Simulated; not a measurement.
# CH2GaN at 2 levels of theory: results, times and hardware

CH2GaN has 5 atoms, and is taken here as neutral and with spin multiplicity 1. A run at the r²SCAN-D4/def2-SVP level (70 basis functions) finished in 1.5 s, on 1 thread of an Arm Neoverse V2.

Neighbour distances: Ga–N 2.01 Å, C–N 1.31 Å, N–H 1.02 Å, C–H 1.17 Å. Single points, run with an electronic-structure code. Each run used 1 thread of an Arm Neoverse V2.
- r²SCAN-D4 (def2-SVP, 70 functions; no search from other starts): 1.5 s; energy −2018.46329 hartree
- HF (STO-3G, 30 functions): 0.85 s; energy −1993.03025 hartree

No ratio is drawn from the two times, since the runs differ in settings.

The r²SCAN-D4/def2-SVP run was launched with `dft run input.yaml --threads 1 --pin off --max-ram 2610MiB --events-out events.jsonl --progress --plain --runs-dir runs`.

Each time is the wall time of a single run on a host shared with other jobs, which makes it rough. The times of the program are those of a development build of December 2026. Unless noted, its times include a search for a lower state from other starts. The results hold for the settings shown, and need not be converged.
